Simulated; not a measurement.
# CoIn31As32: results and run times by method

The system is a supercell of composition CoIn31As32. A run at the HSE06 level (64 atoms, 1×1×1 shifted k mesh) finished in 1.7 min, on one NVIDIA GB300 GPU and 8 threads of an Arm Neoverse V2. Every run below took under five minutes.

Cell: 64 atoms, edges of 12.175 Å, angles of 90°, 28.20 Å³ per atom. Single point with forces, populations and analysis of states, run with an electronic-structure code. Settings: plane waves to 420 eV with PAW; a 1×1×1 shifted k mesh; no spin polarisation; symmetry off. HSE06 took 1.7 min on one NVIDIA GB300 GPU and 8 threads of an Arm Neoverse V2. Result: largest force 0.810 eV/Å.

At one k point in this cell, the results of HSE06 may be off. The forces show that the atoms are well away from equilibrium.

Starting cell: 64 atoms, edges of 12.175 Å, angles of 90°, 28.20 Å³ per atom. Its atoms' positions may differ from those above. Relaxation of the atoms, computed with an electronic-structure code. Further output: populations. Settings: plane waves to 420 eV with PAW; a 1×1×1 shifted k mesh; spin-polarised; symmetry off. PBEsol took 24 s on one NVIDIA GB300 GPU and 8 threads of an Arm Neoverse V2. Result: gap 0.01 eV, net moment 2.00 μB.

The HSE06 run was launched with `dft run in.yaml --threads 8 --pin off --max-ram 118750MiB --runs-dir r --events-out ev --progress --plain --backend cuda --devices 0,`.

Each time is the wall time of a single run on a host shared with other jobs, which makes it rough. Other jobs may have used the GPU too. The times of the program are those of a development build of December 2026. With spin, its times can include a search for a lower state. Gaps lie between the cell's highest filled and lowest empty level on the k mesh. Results belong to these settings; their convergence is not shown here.
